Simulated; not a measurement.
# What PBE and HSE06 cost for Ga31GeP32

The system is a supercell of composition Ga31GeP32 with a charge of +1 per cell. A run at the HSE06 level (64 atoms, 1×1×1 shifted k mesh) took 22 s, on one NVIDIA GB200 GPU and 8 threads of an Arm Neoverse V2. Every run below took under a minute.

Cell: 64 atoms, edges of 10.877 Å, angles of 90°, 20.11 Å³ per atom. Single points with forces, populations and analysis of states, computed with an electronic-structure code. Settings: a 1×1×1 shifted k mesh; no spin polarisation; symmetry off.
- PBE (plane waves to 420 eV with PAW): 4.1 s on one NVIDIA H100 GPU and 2 threads of an AMD EPYC 7R13 (Zen 3); gap 1.79 eV, largest force 0.043 eV/Å
- r²SCAN (plane waves to 500 eV with PAW): 8.3 s on one NVIDIA H100 GPU and 2 threads of an AMD EPYC 7R13 (Zen 3); gap 2.10 eV, largest force 0.081 eV/Å
- HSE06 (plane waves to 420 eV with PAW): 22 s on one NVIDIA GB200 GPU and 8 threads of an Arm Neoverse V2; gap 2.60 eV, largest force 0.157 eV/Å

No ratio to PBE is drawn for r²SCAN or HSE06, since the runs differ in hardware or settings. From PBE to HSE06 the gap goes from 1.79 to 2.60 eV.

The HSE06 run was launched with `dft run in.yaml --threads 8 --pin off --max-ram 118750MiB --runs-dir r --events-out ev --progress --plain --backend cuda --devices 0, --max-vram 170GiB`.

Times are wall-clock times, each measured once on a shared host, where other jobs can slow it. Other jobs may have used the GPU too. The times of the program are those of a development build of December 2026. Gaps lie between the cell's highest filled and lowest empty level on the k mesh. The results hold for the settings shown, and need not be converged.
